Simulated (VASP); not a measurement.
# What PBE and r²SCAN cost for Ca3Si

The system is a crystal of composition Ca3Si. A run at the r²SCAN level (4 atoms, 8×8×8 k mesh) finished in 11 min in VASP, with 1 MPI rank on an AMD EPYC (Zen 5).

Cell: 4 atoms, space group Pm-3m, edges of 5.749 Å, angles of 90°, 47.49 Å³ per atom. Single points, run with VASP 6.6.1. Settings: an 8×8×8 k mesh; no spin polarisation.
- PBE (plane waves to 500 eV with PAW (Ca_sv, Si)): 3.0 min with 1 MPI rank on an Intel Xeon; no gap, pressure 0.1 GPa
- r²SCAN (plane waves to 550 eV with PAW (Ca_sv, Si)): 11 min with 1 MPI rank on an AMD EPYC (Zen 5); no gap, pressure 0.2 GPa

No ratio is drawn from the two times, since the runs differ in hardware and settings. The time of r²SCAN includes a first step with PBE, which took 2.7 min.

Starting cell: 4 atoms, space group Pm-3m, edges of 4.560 Å, angles of 90°, 23.70 Å³ per atom. Relaxation of cell and atoms, run with VASP 6.6.1. Settings: plane waves to 550 eV with PAW (Ca_sv, Si); a 10×10×10 k mesh; no spin polarisation. r²SCAN took 27 min with 1 MPI rank on an AMD EPYC (Zen 5). Result: relaxed volume 28.11 Å³/atom, no gap.

The time of r²SCAN includes a first relaxation with PBE, which took 8.3 min.

Each step of the r²SCAN (single point) run was launched with `mpirun -np 1 vasp_std > vasp.out`.

Times are wall-clock times, each measured once on a shared host, where other jobs can slow it. Results belong to these settings; their convergence is not shown here.
